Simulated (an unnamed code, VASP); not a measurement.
# How long does r²SCAN take for B6As6?

The system is an interface cell of composition B6As6. A relaxation of the atoms and part of the cell at the r²SCAN level (12 atoms, 9×9×2 k mesh) needed 83 s in the unnamed code, on 4 threads of an AMD EPYC 7R43 (Zen 3).

Starting cell: 12 atoms, edges of 3.382, 3.382 and 16.567 Å, angles of 90°, 90° and 120°. Relaxation of the atoms and part of the cell, computed with the unnamed code. Further output: fields on a grid. Settings: plane waves to 500 eV with PAW (an earlier set); a 9×9×2 k mesh; no spin polarisation. r²SCAN took 83 s on 4 threads of an AMD EPYC 7R43 (Zen 3). Result: gap 1.45 eV.

Another structure of this composition: 12 atoms, edges of 3.400, 3.400 and 16.784 Å, angles of 90°, 90° and 120°. Single point with forces, stress and fields on a grid, computed with VASP 6.6.1. Settings: plane waves to 520 eV with PAW (As, B); a 12×12×2 k mesh; no spin polarisation; PBE with 1 MPI rank on an Intel Xeon Platinum 8259CL (Cascade Lake). Result: no gap, largest force 0.027 eV/Å.

The r²SCAN run was launched with `dft run input.yaml --threads 4 --pin off --max-ram 10240MiB --backend cpu --events-out ev --progress --plain --runs-dir out`.

Each time is the wall time of a single run on a shared host, where other jobs can slow it. The times of the unnamed code are those of a development build of December 2026. Gaps lie between the cell's highest filled and lowest empty level on the k mesh. Results belong to these settings; their convergence is not shown here.
